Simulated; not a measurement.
# CH3AlOS: results and run times by method

CH3AlOS has 7 atoms, and is taken here with a charge of +1 and with spin multiplicity 2. A run at the CCSD(T)/def2-TZVPP level (188 basis functions) took 9.5 min, on 2 threads of an Arm Neoverse V2.

Neighbour distances include: Al–S 2.15 Å, C–S 1.88 Å, Al–O 1.72 Å, Al–C 2.34 Å. Single points, computed with an electronic-structure code. Settings: unrestricted. Hardware for each run: 2 threads of an Arm Neoverse V2.

| Method | Basis | Energy (hartree) | Correlation energy (hartree) | Wall time | Notes |
| --- | --- | --- | --- | --- | --- |
| PBE-D4 | def2-TZVPP (188 functions) | −755.10579 | – | 9.0 s |  |
| r²SCAN-D4 | def2-TZVPP (188 functions) | −755.42535 | – | 16 s |  |
| B3LYP-D4 | def2-TZVPP (188 functions) | −755.58242 | – | 8.5 s |  |
| PBE0-D4 | def2-TZVPP (188 functions) | −755.15923 | – | 9.0 s |  |
| ωB97M-V | def2-TZVPP (188 functions) | −755.45773 | – | 20 s |  |
| B2PLYP | def2-TZVPP (188 functions) | −755.20906 | – | 13 s | 12 frozen orbitals |
| MP2 | def2-QZVPP (344 functions) | −754.41902 | −0.65078 | 57 s | 12 frozen orbitals |
| CCSD(T) | def2-TZVPP (188 functions) | −754.41038 | −0.66598 | 9.5 min | 12 frozen orbitals |

No ratio to PBE-D4/def2-TZVPP is drawn for the higher levels, because of different settings or searches for a lower state.

The CCSD(T)/def2-TZVPP run was launched with `dft run in.yaml --threads 2 --pin off --events-out ev --progress --plain --max-ram 4352MiB`.

Times are wall-clock times, each measured once on a host shared with other jobs, which makes it rough. The program was a development build of December 2026, and later builds may differ in speed. Unless noted, its times include a search for a lower state from other starts. The results hold for the settings shown, and need not be converged.
